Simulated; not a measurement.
AgGaTe2 at 2 levels of theory: results, times and hardware

The system is a crystal of composition AgGaTe2. A run at the r²SCAN level (4 atoms, 8×8×8 k mesh) took 22 s, on 2 threads of an Arm Neoverse V1.

Cell: 4 atoms, space group R-3m, edges of 7.155 Å, angles of 33.4°, 24.75 Å³ per atom. Single points with forces, stress and bands on a path, computed with an electronic-structure code. Settings: an 8×8×8 k mesh; no spin polarisation. Each run used 2 threads of an Arm Neoverse V1.

Method  Basis        Gap (eV)  Pressure (GPa)  Largest force (eV/Å)  Wall time
PBE     PAW, 420 eV  none      1.3             0.067                 11 s
r²SCAN  PAW, 500 eV  none      0.1             0.083                 22 s

No ratio is drawn from the two times, since the runs differ in settings.

Starting cell: 4 atoms, space group R-3m, edges of 7.166 Å, angles of 33.7°, 25.30 Å³ per atom. Relaxation of cell and atoms, run with an electronic-structure code. Settings: plane waves to 500 eV with PAW; a 6×6×6 k mesh; no spin polarisation. r²SCAN took 53 s on 2 threads of an Arm Neoverse V1. Result: relaxed volume 24.75 Å³/atom, no gap.

The r²SCAN (single point) run was launched with:
    dft run input.yaml --threads 2 --pin off --max-ram 2211MiB --backend cpu --events-out ev --progress --plain --runs-dir out

Times are wall-clock times, each measured once on a shared host, where other jobs can slow it. The times of the program are those of a development build of December 2026. The results hold for the settings shown, and need not be converged.
